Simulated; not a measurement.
# CHLiPSb: results and run times by method

CHLiPSb has 5 atoms, and is taken here as neutral and with spin multiplicity 1. A run at the r²SCAN-D4/def2-SVP level (72 basis functions) finished in 7.2 s, on 1 thread of an Arm Neoverse N1. Every run below took under ten seconds.

Neighbour distances include: Sb–P 2.39 Å, C–Sb 2.15 Å, Li–Sb 2.77 Å, C–P 1.70 Å. Single points, computed with an electronic-structure code. Each one ran with 1 thread of an Arm Neoverse N1.

| Method | Basis | Energy (hartree) | Wall time | Notes |
| --- | --- | --- | --- | --- |
| r²SCAN-D4 | def2-SVP (72 functions) | −627.55340 | 7.2 s | no search from other starts; core potential |
| HF | STO-3G (47 functions) | −6633.45379 | 1.4 s |  |

No cost ratio is given, since the runs differ in settings.

The r²SCAN-D4/def2-SVP run was launched with `dft run input.yaml --threads 1 --pin off --max-ram 2610MiB --events-out events.jsonl --progress --plain --runs-dir runs`.

Each time is the wall time of a single run on a host shared with other jobs, which makes it rough. The program was a development build of December 2026, and later builds may differ in speed. Unless noted, its times include a search for a lower state from other starts. Results belong to these settings; their convergence is not shown here.
